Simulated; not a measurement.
# The cost of calculations on Si2NH2

Si2NH2 (SMILES N1[Si]=[SiH]1) has 5 atoms, and is taken here as neutral and with spin multiplicity 2. A run at the CCSD(T)/def2-TZVPP level (143 basis functions) took 35 s, on 2 threads of an Arm Neoverse V2. Every run below took under a minute.

Neighbour distances: Si–Si 2.34 Å, Si–N 1.71 to 1.77 Å, Si–H 1.51 Å, N–H 1.01 Å. Single points, computed with an electronic-structure code. Settings: def2-TZVPP (143 functions); unrestricted. Each one ran with 2 threads of an Arm Neoverse V2.

| Method | Energy (hartree) | Correlation energy (hartree) | Wall time | Notes |
| --- | --- | --- | --- | --- |
| PBE-D4 | −634.56889 | – | 3.1 s |  |
| r²SCAN-D4 | −634.83722 | – | 7.0 s |  |
| B3LYP-D4 | −634.96794 | – | 3.5 s |  |
| PBE0-D4 | −634.61704 | – | 3.8 s |  |
| ωB97M-V | −634.86292 | – | 12 s |  |
| CCSD(T) | −633.91583 | −0.45345 | 35 s | 11 frozen orbitals |

No ratio to PBE-D4 is drawn for the higher levels, because of different settings or searches for a lower state.

The CCSD(T) run was launched with `dft run in.yaml --threads 2 --pin off --events-out ev --progress --plain --max-ram 4352MiB`.

Times are wall-clock times, each measured once on a host shared with other jobs, which makes it rough. The program was a development build of December 2026, and later builds may differ in speed. Unless noted, its times include a search for a lower state from other starts. Results belong to these settings; their convergence is not shown here.
